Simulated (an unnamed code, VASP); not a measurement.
# Timings for Na2Zn2O3: PBE and r²SCAN

The system is a periodic cell of composition Na2Zn2O3. A run at the r²SCAN level (28 atoms, 4×4×3 k mesh) finished in 3.3 min in the unnamed code, on 1 thread of an Arm Neoverse V1.

Cell: 28 atoms, space group P4_32_12, edges of 6.157, 6.157 and 9.343 Å, angles of 90°, 12.65 Å³ per atom. Single points with forces, stress, populations and field gradients, computed with the unnamed code. Settings: a 4×4×3 k mesh; no spin polarisation. Each one ran with 1 thread of an Arm Neoverse V1.

| Method | Basis | Gap (eV) | Pressure (GPa) | Largest force (eV/Å) | Wall time | Notes |
| --- | --- | --- | --- | --- | --- | --- |
| PBE | PAW, 420 eV | 1.37 | 4.3 | 0.094 | 2.2 min | also fields on a grid |
| r²SCAN | PAW, 500 eV | 1.81 | −0.1 | 0.069 | 3.3 min |  |

No cost ratio is given, since the runs differ in settings.

The cell is the same as above. Single point with forces, stress and field gradients, run with VASP 6.6.1. Settings: plane waves to 580 eV with PAW (Na_pv, O, Zn); a 4×4×3 k mesh; no spin polarisation. r²SCAN result: gap 1.82 eV, pressure 0.2 GPa, largest force 0.075 eV/Å.

The r²SCAN (unnamed code) run was launched with `dft run input.yaml --threads 1 --pin off --max-ram 2560MiB --backend cpu --events-out ev --progress --plain --runs-dir out`.

Each time is the wall time of a single run on a host shared with other jobs, which makes it rough. The times of the unnamed code are those of a development build of December 2026. Gaps are read on the k mesh, which can miss the band edges. Results belong to these settings; their convergence is not shown here.
